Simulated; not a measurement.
# Timings for YAlSe3: PBEsol and r²SCAN

The system is a crystal of composition YAlSe3. A relaxation of cell and atoms at the r²SCAN+rVV10 level (10 atoms, 4×4×4 k mesh) finished in 1.7 min, on 4 threads of an Arm Neoverse V1. Every run below took under five minutes.

Starting cell: 10 atoms, space group R-3, edges of 7.247 Å, angles of 55.3°, 23.96 Å³ per atom. Relaxation of cell and atoms, run with an electronic-structure code. Further output: fields on a grid. Settings: plane waves to 500 eV with PAW; a 4×4×4 k mesh; no spin polarisation. r²SCAN+rVV10 took 1.7 min on 4 threads of an Arm Neoverse V1. Result: relaxed volume 24.23 Å³/atom, gap 1.87 eV.

Starting cell: 10 atoms, space group R-3, edges of 7.519 Å, angles of 53°, 25.16 Å³ per atom. Relaxation of cell and atoms, run with an electronic-structure code. Settings: plane waves to 420 eV with PAW; a 4×4×4 k mesh; no spin polarisation. PBEsol took 42 s on 4 threads of an Arm Neoverse V1. Result: relaxed volume 23.96 Å³/atom, gap 1.42 eV.

The r²SCAN+rVV10 run was launched with `dft run input.yaml --threads 4 --pin off --max-ram 4608MiB --backend cpu --events-out ev --progress --plain --runs-dir out`.

Times are wall-clock times, each measured once on a host shared with other jobs, which makes it rough. The program was a development build of December 2026, and later builds may differ in speed. Gaps are read on the k mesh, which can miss the band edges. The results hold for the settings shown, and need not be converged.
